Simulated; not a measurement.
C4H4BrN: results and run times by method

C4H4BrN (SMILES CC(Br)=CC#N) has 10 atoms, and is taken here as neutral and with spin multiplicity 3, which need not be its ground state. A run at the PBE0/def2-SVPD level (173 basis functions) finished in 11 s, on 2 threads of an Intel Xeon at 2.7 GHz. Every run below took under a minute.

Neighbour distances: C–Br 1.88 Å, C–N 1.16 Å, C–C 1.35 to 1.49 Å, C–H 1.09 to 1.10 Å. Single point, computed with an electronic-structure code. Settings: def2-SVPD (173 functions); unrestricted. PBE0 took 11 s on 2 threads of an Intel Xeon at 2.7 GHz. Result: energy −2782.57907 hartree.

Another geometry was used too. Neighbour distances: C–Br 1.91 Å, C–N 1.15 Å, C–C 1.34 to 1.48 Å, C–H 1.08 to 1.09 Å. Single point, run with an electronic-structure code. Settings: def2-SVP (122 functions); unrestricted; no search from other starts. r²SCAN-D4 took 5.7 s on 2 threads of an Intel Xeon at 2.7 GHz. Result: energy −2782.98225 hartree.

The PBE0/def2-SVPD run was launched with:
    dft run input.yaml --threads 2 --pin off --max-ram 4350MiB --events-out events.jsonl --progress --plain --runs-dir runs

Times are wall-clock times, each measured once on a host shared with other jobs, which makes it rough. The times of the program are those of a development build of December 2026. Unless noted, its times include a search for a lower state from other starts. Results belong to these settings; their convergence is not shown here.
